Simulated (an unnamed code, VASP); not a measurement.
# Timings for ZnO: PBE, B3LYP and more

The system is a crystal of composition ZnO. A relaxation of cell and atoms at the B3LYP level (4 atoms, 5×5×3 k mesh) finished in 73 s in the unnamed code, on 2 threads of an Intel Xeon Platinum 8488C (Sapphire Rapids).

Starting cell: 4 atoms, space group P6_3mc, edges of 3.249, 3.249 and 5.206 Å, angles of 90°, 90° and 120°, 11.90 Å³ per atom. Relaxations of cell and atoms, run with the unnamed code. Settings: no spin polarisation.

| Method | Basis | k mesh | Relaxed volume (Å³/atom) | Gap (eV) | Wall time | Hardware |
| --- | --- | --- | --- | --- | --- | --- |
| PBE | PAW, 420 eV | 9×9×5 | 12.33 | 0.74 | 27 s | 2 threads, Intel Xeon at 2.5 GHz (Skylake/Cascade Lake) |
| RPBE | PAW, 420 eV | 9×9×5 | 12.76 | 0.80 | 39 s | 2 threads, Intel Xeon at 2.5 GHz (Skylake/Cascade Lake) |
| r²SCAN-D3(BJ) | PAW, 500 eV | 9×9×5 | 11.69 | 1.25 | 56 s | 2 threads, Intel Xeon at 2.5 GHz (Skylake/Cascade Lake) |
| B3LYP | PAW, 420 eV | 5×5×3 | 12.27 | 2.80 | 73 s | 2 threads, Intel Xeon Platinum 8488C (Sapphire Rapids) |
| HSE06 | PAW, 420 eV | 6×6×4 | 11.94 | 2.51 | 8.2 min | 4 threads, Intel Xeon at 2.5 GHz (Skylake/Cascade Lake) |
| PBE0 | PAW, 420 eV | 5×5×3 | 11.92 | 3.21 | 2.5 min | 2 threads, Intel Xeon at 2.5 GHz (Skylake/Cascade Lake) |

No ratio to PBE is drawn for the higher levels, since the runs differ in hardware or settings.

The cell is the same as at the start above. Single points with forces, stress and fields on a grid, run with VASP 6.6.1. Settings: plane waves to 520 eV with PAW (O, Zn); a 5×5×3 k mesh; no spin polarisation.

| Method | Gap (eV) | Pressure (GPa) | Largest force (eV/Å) |
| --- | --- | --- | --- |
| PBE | 0.79 | 6.0 | 0.074 |
| r²SCAN | 1.23 | −0.1 | 0.086 |
| HF | 11.28 | 4.8 | 0.113 |
| PBE0 | 3.19 | 1.5 | 0.082 |

From PBE to PBE0 the gap goes from 0.79 to 3.19 eV.

Another cell: 4 atoms, space group P6_3mc, edges of 3.230, 3.230 and 5.215 Å, angles of 90°, 90° and 120°, 11.78 Å³ per atom. Single points with forces, bands on a path and populations, run with the unnamed code. Settings: a 9×9×5 k mesh; no spin polarisation.

| Method | Basis | Gap (eV) | Largest force (eV/Å) | Wall time | Hardware |
| --- | --- | --- | --- | --- | --- |
| PBE | PAW, 420 eV | 0.81 | 0.002 | 15 s | 1 × NVIDIA H100 + 2 threads, AMD EPYC 7R13 (Zen 3) |
| r²SCAN | PAW, 500 eV | 1.24 | 0.004 | 2.3 s | 1 × NVIDIA GB300 + 8 threads, Arm Neoverse V2 |
| PBE0 | PAW, 420 eV | 3.21 | 0.014 | 3.9 min | 1 × NVIDIA H100 + 2 threads, AMD EPYC 7R13 (Zen 3) |

No ratio to PBE is drawn for r²SCAN or PBE0, because of different hardware or settings or a GPU on a shared host. The gap is 2.40 eV wider with PBE0 than with PBE.

The B3LYP run was launched with `dft run input.yaml --threads 2 --pin off --max-ram 5632MiB --backend cpu --events-out ev --progress --plain --runs-dir out`.

Each time is the wall time of a single run on a shared host, where other jobs can slow it. Other jobs may have used the GPU too. The times of the unnamed code are those of a development build of December 2026. Gaps are read on the k mesh, which can miss the band edges. Results belong to these settings; their convergence is not shown here.
